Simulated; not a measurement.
# How long does r²SCAN take for AgBGeSiH?

AgBGeSiH (SMILES [Ge]#[Si][BH][Ag]) has 5 atoms, and is taken here as neutral and with spin multiplicity 2. A run at the r²SCAN-D4/def2-SVP level (100 basis functions) finished in 1.8 s, on 2 threads of an AMD EPYC 9R45 (Zen 5). Every run below took under a minute.

Neighbour distances: Ag–B 2.12 Å, Ge–Si 2.22 Å, B–Si 1.89 Å, B–H 1.20 Å. Single points, run with an electronic-structure code. Settings: unrestricted. Each one ran with 2 threads of an AMD EPYC 9R45 (Zen 5).
- r²SCAN-D4 (def2-SVP, 100 functions; no search from other starts; core potential): 1.8 s; energy −2538.44310 hartree
- HF (STO-3G, 60 functions): 17 s; energy −7508.70223 hartree

No cost ratio is given, since the runs differ in settings. ⟨S²⟩ of the unrestricted determinant reaches 2.33, against 0.75 for a pure spin state.

The r²SCAN-D4/def2-SVP run was launched with `dft run input.yaml --threads 2 --pin off --max-ram 4350MiB --events-out events.jsonl --progress --plain --runs-dir runs`.

Times are wall-clock times, each measured once on a shared host, where other jobs can slow it. The program was a development build of December 2026, and later builds may differ in speed. Unless noted, its times include a search for a lower state from other starts. The results hold for the settings shown, and need not be converged.
